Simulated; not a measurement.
# The cost of calculations on Al2NHF2

Al2NHF2 (SMILES [F][Al+][N-][AlH][F]) has 6 atoms, and is taken here as neutral and with spin multiplicity 1. A run at the r²SCAN-D4/def2-SVP level (83 basis functions) needed 4.5 s, on 1 thread of an Arm Neoverse N1. Every run below took under ten seconds.

Neighbour distances: Al–F 1.65 Å, Al–N 1.70 to 1.78 Å, Al–H 1.51 Å. Single points, run with an electronic-structure code. Each one ran with 1 thread of an Arm Neoverse N1.
- r²SCAN-D4 (def2-SVP, 83 functions; no search from other starts): 4.5 s; energy −739.51418 hartree, HOMO–LUMO gap 3.22 eV
- HF (STO-3G, 34 functions): 0.34 s; energy −728.43626 hartree

No ratio is drawn from the two times, since the runs differ in settings.

The r²SCAN-D4/def2-SVP run was launched with `dft run input.yaml --threads 1 --pin off --max-ram 2610MiB --events-out events.jsonl --progress --plain --runs-dir runs`.

Each time is the wall time of a single run on a shared host, where other jobs can slow it. The program was a development build of December 2026, and later builds may differ in speed. Unless noted, its times include a search for a lower state from other starts. The results hold for the settings shown, and need not be converged.
